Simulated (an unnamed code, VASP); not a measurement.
# The cost of calculations on BeSe2

The system is a crystal of composition BeSe2. A run at the r²SCAN level (6 atoms, 6×6×4 k mesh) took 36 s in the unnamed code, on 1 thread of an Intel Xeon Platinum 8488C (Sapphire Rapids).

Starting cell: 6 atoms, space group C2/c, edges of 4.322, 4.322 and 7.602 Å, angles of 114.5°, 114.5° and 54.6°, 17.06 Å³ per atom. Relaxation of cell and atoms, computed with VASP 6.6.1. Settings: plane waves to 600 eV with PAW (Be, Se); a 6×6×4 k mesh; no spin polarisation; LDA. Result: relaxed volume 17.78 Å³/atom, no gap.

Another cell: 6 atoms, space group C2/c, edges of 4.491, 4.491 and 7.756 Å, angles of 114.9°, 114.9° and 54.2°, 18.62 Å³ per atom. Single point with forces and stress, computed with the unnamed code. Settings: plane waves to 500 eV with PAW; a 6×6×4 k mesh; no spin polarisation. r²SCAN took 36 s on 1 thread of an Intel Xeon Platinum 8488C (Sapphire Rapids). Result: no gap, pressure 36.6 GPa, largest force 20.620 eV/Å.

The forces show that the atoms are well away from equilibrium.

The r²SCAN run was launched with `dft run input.yaml --threads 1 --pin off --max-ram 2560MiB --backend cpu --events-out ev --progress --plain --runs-dir out`.

Times are wall-clock times, each measured once on a host shared with other jobs, which makes it rough. The unnamed code was a development build of December 2026, and later builds may differ in speed. The results hold for the settings shown, and need not be converged.
